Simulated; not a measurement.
# C2H2S2: results and run times by method

C2H2S2 (SMILES C#CSS) has 6 atoms, and is taken here as neutral and with spin multiplicity 1. A run at the CCSD(T)/def2-TZVPP level (174 basis functions) finished in 54 s, on 2 threads of an Arm Neoverse N1. Every run below took under a minute.

Neighbour distances include: S–S 2.05 Å, C–S 1.68 Å, C–C 1.21 Å, S–H 1.35 Å. Single points, run with an electronic-structure code. Hardware for each run: 2 threads of an Arm Neoverse N1.

| Method | Basis | Energy (hartree) | Correlation energy (hartree) | HOMO–LUMO gap (eV) | Dipole (D) | Wall time | Notes |
| --- | --- | --- | --- | --- | --- | --- | --- |
| LDA | def2-TZVPP (174 functions) | −870.32523 | – | 3.29 | – | 1.7 s |  |
| BLYP-D4 | def2-TZVPP (174 functions) | −873.76506 | – | 3.36 | – | 2.9 s |  |
| B97M-V | def2-TZVPP (174 functions) | −873.57593 | – | 3.92 | – | 13 s |  |
| r²SCAN-D4 | def2-TZVPP (174 functions) | −873.67681 | – | 3.75 | 1.10 | 7.5 s | also forces |
| CAM-B3LYP-D4 | def2-TZVPP (174 functions) | −873.75573 | – | 7.85 | – | 4.7 s |  |
| HSE06-D4 | def2-TZVPP (174 functions) | −873.38865 | – | 4.67 | – | 4.5 s |  |
| PBE0-D4 | def2-TZVPP (174 functions) | −873.40769 | – | 5.45 | – | 3.9 s |  |
| B2PLYP | def2-TZVPP (174 functions) | −873.45802 | – | – | – | 7.5 s | 12 frozen orbitals |
| MP2 | def2-QZVPP (314 functions) | −872.66408 | −0.69984 | – | – | 19 s | 12 frozen orbitals |
| RPA@PBE | def2-TZVPP (174 functions) | −872.95237 | −1.06186 | – | – | 6.0 s | 12 frozen orbitals |
| CCSD(T) | def2-TZVPP (174 functions) | −872.65826 | −0.71964 | – | – | 54 s | 12 frozen orbitals |

At the same numerical settings on the same kind of machine, B2PLYP/def2-TZVPP took about 4.4 times as long as LDA/def2-TZVPP, RPA@PBE/def2-TZVPP about 3.5 times and CCSD(T)/def2-TZVPP about 31 times. No ratio to LDA/def2-TZVPP is drawn for r²SCAN-D4/def2-TZVPP or MP2/def2-QZVPP, since the runs differ in settings.

The CCSD(T)/def2-TZVPP run was launched with `dft run in.yaml --threads 2 --pin off --events-out ev --progress --plain --max-ram 4352MiB`.

Each time is the wall time of a single run on a host shared with other jobs, which makes it rough. The times of the program are those of a development build of December 2026. Unless noted, its times include a search for a lower state from other starts. Results belong to these settings; their convergence is not shown here.
